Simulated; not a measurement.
C5H2F6O3Sn at 11 levels of theory: results, times and hardware

C5H2F6O3Sn (SMILES [OH][Sn-]1[O]C(C(F)(F)F)=CC(C(F)(F)F)=[O+]1) has 17 atoms, and is taken here as neutral and with spin multiplicity 1. A run at the CCSD(T)/def2-TZVPP level (512 basis functions) finished in 2.0 min, on one NVIDIA H100 GPU and 11 threads of an AMD EPYC 7R13 (Zen 3).

Neighbour distances include: Sn–O 1.98 to 2.19 Å, C–F 1.33 Å, C–O 1.25 Å, C–C 1.39 to 1.54 Å. Single points, computed with an electronic-structure code. Settings: core potential. Hardware for each run: one NVIDIA H100 GPU and 11 threads of an AMD EPYC 7R13 (Zen 3).

Method     Basis                       Energy (hartree)  Correlation energy (hartree)  HOMO–LUMO gap (eV)  Dipole (D)  Wall time  Notes
LDA        def2-TZVPP (512 functions)  −1223.91055       –                             2.75                –           1.9 s
BLYP-D4    def2-TZVPP (512 functions)  −1231.16720       –                             2.85                –           1.9 s
B97M-V     def2-TZVPP (512 functions)  −1231.03323       –                             3.15                –           2.5 s
r²SCAN-D4  def2-TZVPP (512 functions)  −1230.94679       –                             3.14                2.19        2.4 s      also forces
HSE06-D4   def2-TZVPP (512 functions)  −1230.25478       –                             3.99                –           2.2 s
LC-ωPBE    def2-TZVPP (512 functions)  −1230.72858       –                             9.42                –           2.2 s
PBE0-D4    def2-TZVPP (512 functions)  −1230.29994       –                             4.77                –           2.0 s
B2PLYP     def2-TZVPP (512 functions)  −1230.48266       –                             –                   –           3.4 s      18 frozen orbitals
MP2        def2-QZVPP (940 functions)  −1229.36712       −3.72288                      –                   –           6.0 s      18 frozen orbitals
RPA@PBE    def2-TZVPP (512 functions)  −1230.22806       −4.83803                      –                   –           4.1 s      18 frozen orbitals
CCSD(T)    def2-TZVPP (512 functions)  −1228.97178       −3.37396                      –                   –           2.0 min    18 frozen orbitals

No ratio to LDA/def2-TZVPP is drawn for the higher levels, because of different settings or a GPU on a shared host.

The CCSD(T)/def2-TZVPP run was launched with:
    dft run in.yaml --threads 11 --pin off --events-out ev --progress --plain --max-ram 120832MiB --backend cuda --devices 0, --max-vram 75GiB

Each time is the wall time of a single run on a shared host, where other jobs can slow it. The program was a development build of December 2026, and later builds may differ in speed. Unless noted, its times include a search for a lower state from other starts. Results belong to these settings; their convergence is not shown here.
